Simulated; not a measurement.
# C4H5BF2O at 2 levels of theory: results, times and hardware

C4H5BF2O (SMILES C=CC(C=O)B(F)F) has 13 atoms, and is taken here as neutral and with spin multiplicity 1. A run at the r²SCAN-D4/def2-SVP level (137 basis functions) finished in 1.6 s, on 4 threads of an Arm Neoverse V1. Every run below took under ten seconds.

Neighbour distances include: C–O 1.19 Å, B–F 1.31 to 1.32 Å, C–C 1.32 to 1.52 Å, B–C 1.60 Å. Single points, run with an electronic-structure code. Hardware for each run: 4 threads of an Arm Neoverse V1.

| Method | Basis | Energy (hartree) | Wall time | Notes |
| --- | --- | --- | --- | --- |
| r²SCAN-D4 | def2-SVP (137 functions) | −454.71010 | 1.6 s | no search from other starts |
| HF | STO-3G (45 functions) | −446.88060 | 0.16 s |  |

No cost ratio is given, since the runs differ in settings.

The r²SCAN-D4/def2-SVP run was launched with `dft run input.yaml --threads 4 --pin off --max-ram 7830MiB --events-out events.jsonl --progress --plain --runs-dir runs`.

Times are wall-clock times, each measured once on a shared host, where other jobs can slow it. The program was a development build of December 2026, and later builds may differ in speed. Unless noted, its times include a search for a lower state from other starts. The results hold for the settings shown, and need not be converged.
